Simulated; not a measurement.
# Si2H4Se at 3 levels of theory: results, times and hardware

Si2H4Se (SMILES [SiH3][SiH]=[Se]) has 7 atoms, and is taken here as neutral and with spin multiplicity 1. A run at the CCSD(T)/def2-TZVP level (146 basis functions) took 69 s, on 1 thread of an Intel Xeon at 2.5 GHz (Skylake/Cascade Lake). Every run below took under five minutes.

Neighbour distances: Si–Se 2.11 Å, Si–Si 2.36 Å, Si–H 1.48 to 1.50 Å. Single points, run with an electronic-structure code. Hardware for each run: 1 thread of an Intel Xeon at 2.5 GHz (Skylake/Cascade Lake).
- PBE0 (def2-TZVPD, 179 functions; also forces): 12 s; energy −2982.43402 hartree, HOMO–LUMO gap 3.71 eV, dipole 2.85 D
- CCSD(T) (def2-TZVP, 146 functions; 19 frozen orbitals): 69 s; energy −2980.61796 hartree, correlation energy −0.55505 hartree

No ratio is drawn from the two times, since the runs differ in settings.

Another geometry was used too. Neighbour distances: Si–Se 2.11 Å, Si–Si 2.32 Å, Si–H 1.46 to 1.47 Å. Single point, run with an electronic-structure code. Settings: def2-SVP (88 functions); no search from other starts. r²SCAN-D4 took 6.8 s on 1 thread of an Intel Xeon at 2.5 GHz (Skylake/Cascade Lake). Result: energy −2982.40746 hartree.

A busy host probably lengthened the run of r²SCAN-D4.

The CCSD(T)/def2-TZVP run was launched with `dft run input.yaml --threads 1 --pin off --max-ram 2610MiB --events-out events.jsonl --progress --plain --runs-dir runs`.

Times are wall-clock times, each measured once on a host shared with other jobs, which makes it rough. The program was a development build of December 2026, and later builds may differ in speed. Unless noted, its times include a search for a lower state from other starts. The results hold for the settings shown, and need not be converged.
